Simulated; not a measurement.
# How long does HSE06 take for Ga31SnAs32?

The system is a supercell of composition Ga31SnAs32 with a charge of +1 per cell. A run at the HSE06 level (64 atoms, 1×1×1 shifted k mesh) needed 42 s, on one NVIDIA GB200 GPU and 8 threads of an Arm Neoverse V2.

Cell: 64 atoms, edges of 11.320 Å, angles of 90°, 22.67 Å³ per atom. Single points with forces, populations and analysis of states, run with an electronic-structure code. Settings: a 1×1×1 shifted k mesh; no spin polarisation; symmetry off. Each run used one NVIDIA GB200 GPU and 8 threads of an Arm Neoverse V2.
- r²SCAN (plane waves to 500 eV with PAW): 5.0 s; gap 1.69 eV, largest force 0.076 eV/Å
- HSE06 (plane waves to 420 eV with PAW): 42 s; largest force 0.147 eV/Å

No cost ratio is given, since the runs differ in settings. At one k point in this cell, the results of HSE06 may be off.

The HSE06 run was launched with `dft run in.yaml --threads 8 --pin off --max-ram 118750MiB --runs-dir r --events-out ev --progress --plain --backend cuda --devices 0, --max-vram 170GiB`.

Times are wall-clock times, each measured once on a host shared with other jobs, which makes it rough. Other jobs may have used the GPU too. The program was a development build of December 2026, and later builds may differ in speed. Gaps lie between the cell's highest filled and lowest empty level on the k mesh. Results belong to these settings; their convergence is not shown here.
